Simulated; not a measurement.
# The cost of calculations on Si2NH

Si2NH has 4 atoms, and is taken here with a charge of −1 and with spin multiplicity 2. A run at the r²SCAN-D4/def2-SVPD level (76 basis functions) finished in 2.3 s, on 1 thread of an Intel Xeon 6975P-C (Granite Rapids). Every run below took under ten seconds.

Neighbour distances: Si–Si 2.21 Å, Si–N 1.58 Å. No bond of normal length joins Si2N and H, which come within 2.10 Å. Single points, run with an electronic-structure code. Settings: unrestricted. Each run used 1 thread of an Intel Xeon 6975P-C (Granite Rapids).

| Method | Basis | Energy (hartree) | Wall time | Notes |
| --- | --- | --- | --- | --- |
| r²SCAN-D4 | def2-SVPD (76 functions) | −633.93615 | 2.3 s | no search from other starts |
| HF | STO-3G (24 functions) | −625.14995 | 0.38 s |  |

No ratio is drawn from the two times, since the runs differ in settings. ⟨S²⟩ of the unrestricted determinant reaches 2.06, against 0.75 for a pure spin state.

The r²SCAN-D4/def2-SVPD run was launched with `dft run input.yaml --threads 1 --pin off --max-ram 2610MiB --events-out events.jsonl --progress --plain --runs-dir runs`.

Each time is the wall time of a single run on a host shared with other jobs, which makes it rough. The times of the program are those of a development build of December 2026. Unless noted, its times include a search for a lower state from other starts. Results belong to these settings; their convergence is not shown here.
